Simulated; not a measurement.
What HF and r²SCAN cost for CH2AlPTe

CH2AlPTe (SMILES [CH]12[AlH-]3[P]1[Te+]23) has 6 atoms, and is taken here as neutral and with spin multiplicity 1. A run at the r²SCAN-D4/def2-SVP level (86 basis functions) needed 4.8 s, on 1 thread of an Intel Xeon at 2.5 GHz (Skylake/Cascade Lake). Every run below took under ten seconds.

Neighbour distances include: P–Te 2.53 Å, Al–Te 2.63 Å, C–Te 2.26 Å, Al–P 2.31 Å. Single points, computed with an electronic-structure code. Each run used 1 thread of an Intel Xeon at 2.5 GHz (Skylake/Cascade Lake).

Method     Basis                    Energy (hartree)  Wall time  Notes
r²SCAN-D4  def2-SVP (86 functions)  −890.90198        4.8 s      no search from other starts; core potential
HF         STO-3G (52 functions)    −7161.57551       1.4 s

No cost ratio is given, since the runs differ in settings.

The r²SCAN-D4/def2-SVP run was launched with:
    dft run input.yaml --threads 1 --pin off --max-ram 2610MiB --events-out events.jsonl --progress --plain --runs-dir runs

Each time is the wall time of a single run on a shared host, where other jobs can slow it. The program was a development build of December 2026, and later builds may differ in speed. Unless noted, its times include a search for a lower state from other starts. The results hold for the settings shown, and need not be converged.
